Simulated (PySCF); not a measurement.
# CeH5O at 2 levels of theory: results, times and hardware

CeH5O has 7 atoms, and is taken here with a charge of −1 and with spin multiplicity 1. A run at the TPSSh level (70 basis functions) needed 4.7 s in PySCF, on 2 threads of an Arm Neoverse V1, building on an earlier run. Every run below took under ten seconds.

Neighbour distances: Ce–O 2.66 Å, Ce–H 2.43 to 2.61 Å, O–H 0.99 Å. Single points with forces, computed with PySCF 2.14.0. Settings: Ce lcecp-0-SVP with ECP48, H def2-SVP, O def2-SVP (70 functions); density fitting; 2 f electrons in the core, outside the multiplicity; started from an earlier run. Each one ran with 2 threads of an Arm Neoverse V1.
- revPBE: 3.4 s; energy −104.81034 hartree, HOMO–LUMO gap 2.65 eV
- TPSSh: 4.7 s; energy −104.80767 hartree, HOMO–LUMO gap 3.55 eV

No cost ratio is given, because of a start from an earlier run.

The TPSSh run was launched with `OMP_NUM_THREADS=2 python run.py`.

Each time is the wall time of a single run on a host shared with other jobs, which makes it rough. Results belong to these settings; their convergence is not shown here.
